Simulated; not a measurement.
Timings for C2H4Al: HF and r²SCAN

C2H4Al (SMILES [CH][Al][CH3]) has 7 atoms, and is taken here as neutral and with spin multiplicity 2. A run at the r²SCAN-D4/def2-SVP level (66 basis functions) needed 5.7 s, on 1 thread of an Intel Xeon at 2.5 GHz (Skylake/Cascade Lake). Every run below took under ten seconds.

Neighbour distances: Al–C 1.87 to 2.02 Å, C–H 1.10 to 1.12 Å. Single points, computed with an electronic-structure code. Settings: unrestricted. Hardware for each run: 1 thread of an Intel Xeon at 2.5 GHz (Skylake/Cascade Lake).

Method     Basis                    Energy (hartree)  Wall time  Notes
r²SCAN-D4  def2-SVP (66 functions)  −320.67495        5.7 s      no search from other starts
HF         STO-3G (23 functions)    −315.95120        1.2 s

No ratio is drawn from the two times, since the runs differ in settings. ⟨S²⟩ of the unrestricted determinant reaches 0.96, against 0.75 for a pure spin state.

The r²SCAN-D4/def2-SVP run was launched with:
    dft run input.yaml --threads 1 --pin off --max-ram 2610MiB --events-out events.jsonl --progress --plain --runs-dir runs

Each time is the wall time of a single run on a host shared with other jobs, which makes it rough. The program was a development build of December 2026, and later builds may differ in speed. Unless noted, its times include a search for a lower state from other starts. Results belong to these settings; their convergence is not shown here.
